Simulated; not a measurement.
The cost of calculations on GaBN

GaBN has 3 atoms, and is taken here as neutral and with spin multiplicity 6, which need not be its ground state. A run at the CCSDT(Q)/cc-pVDZ level (55 basis functions) needed 57 s, on 1 thread of an Arm Neoverse V2. Every run below took under a minute.

Neighbour distances: Ga–N 1.79 Å, B–N 1.26 Å. Single points, run with an electronic-structure code.

Method          Basis                       Energy (hartree)  Correlation energy (hartree)  Wall time  Hardware                                            Notes
LDA             cc-pVDZ (55 functions)      −2000.31460       –                             3.2 s      1 thread, Arm Neoverse V2                           unrestricted
PBE             cc-pVDZ (55 functions)      −2003.68759       –                             6.5 s      1 thread, Arm Neoverse V2                           unrestricted
r²SCAN          cc-pVDZ (55 functions)      −2004.04087       –                             14 s       1 thread, Arm Neoverse V2                           unrestricted
HF              cc-pVDZ (55 functions)      −2002.09507       –                             2.7 s      1 thread, Arm Neoverse V2                           unrestricted
HSE06           cc-pVDZ (55 functions)      −2003.72970       –                             3.2 s      1 thread, Arm Neoverse V2                           unrestricted
PBE0            cc-pVDZ (55 functions)      −2003.73345       –                             3.4 s      1 thread, Arm Neoverse V2                           unrestricted
ωB97M-V         cc-pVDZ (55 functions)      −2003.94017       –                             15 s       1 thread, Arm Neoverse V2                           unrestricted
B2PLYP          cc-pVDZ (55 functions)      −2003.58014       –                             6.0 s      1 thread, Arm Neoverse V2                           16 frozen orbitals; unrestricted
RPA@PBE         cc-pVDZ (55 functions)      −2002.42305       −0.36773                      9.5 s      1 thread, Arm Neoverse V2                           16 frozen orbitals; unrestricted
SC-NEVPT2(5,7)  STO-3G (28 functions)       −1979.08600       –                             9.5 s      1 thread, Arm Neoverse V2                           restricted open-shell; also forces
CCSD(T)         cc-pVDZ (55 functions)      −2002.31743       −0.22236                      20 s       1 thread, Arm Neoverse V2                           16 frozen orbitals; unrestricted
CCSD(T)         def2-TZVPP (110 functions)  −2002.42423       −0.27893                      7.5 s      1 × NVIDIA H100 + 2 threads, AMD EPYC 7R13 (Zen 3)  16 frozen orbitals; restricted open-shell
CCSDT           cc-pVDZ (55 functions)      −2002.31895       −0.22387                      46 s       1 thread, Arm Neoverse V2                           16 frozen orbitals; unrestricted
CCSDT(Q)        cc-pVDZ (55 functions)      −2002.31981       −0.22473                      57 s       1 thread, Arm Neoverse V2                           16 frozen orbitals; unrestricted

No ratio to PBE/cc-pVDZ is drawn for the higher levels, because of different hardware or settings or searches for a lower state. CCSDT(Q)/cc-pVDZ lies 2.38 millihartree below CCSD(T)/cc-pVDZ. The T1 diagnostic reaches 0.047, so coupled cluster is less dependable here than usual.

The CCSDT(Q)/cc-pVDZ run was launched with:
    dft run in.yaml --threads 1 --pin off --events-out ev --progress --plain --max-ram 2393MiB

Each time is the wall time of a single run on a host shared with other jobs, which makes it rough. Other jobs may have used the GPU too. The times of the program are those of a development build of December 2026. Unless noted, its times include a search for a lower state from other starts. The results hold for the settings shown, and need not be converged.
